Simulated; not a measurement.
# The cost of calculations on Li63S32

The system is a supercell of composition Li63S32 with a charge of −1 per cell. A run at the HSE06 level (95 atoms, 1×1×1 shifted k mesh) needed 55 s, on one NVIDIA H100 GPU and 2 threads of an AMD EPYC 7R13 (Zen 3). Every run below took under five minutes.

Cell: 95 atoms, edges of 11.314 Å, angles of 90°, 15.24 Å³ per atom. Single point with forces, populations and analysis of states, computed with an electronic-structure code. Settings: plane waves to 420 eV with PAW; a 1×1×1 shifted k mesh; no spin polarisation; symmetry off. HSE06 took 55 s on one NVIDIA H100 GPU and 2 threads of an AMD EPYC 7R13 (Zen 3). Result: gap 4.92 eV, largest force 0.018 eV/Å.

Another structure of this composition, at the start: 95 atoms, edges of 11.380 Å, angles of 90°, 15.51 Å³ per atom. Relaxation of the atoms, run with an electronic-structure code. Settings: plane waves to 500 eV with PAW; a 1×1×1 k mesh; no spin polarisation. r²SCAN took 60 s on 4 threads of an Intel Xeon 6975P-C (Granite Rapids). Result: gap 3.81 eV.

The HSE06 run was launched with `dft run in.yaml --threads 2 --pin off --max-ram 30400MiB --runs-dir r --events-out ev --progress --plain --backend cuda --devices 0, --max-vram 18GiB`.

Each time is the wall time of a single run on a host shared with other jobs, which makes it rough. Other jobs may have used the GPU too. The program was a development build of December 2026, and later builds may differ in speed. Gaps lie between the cell's highest filled and lowest empty level on the k mesh. The results hold for the settings shown, and need not be converged.
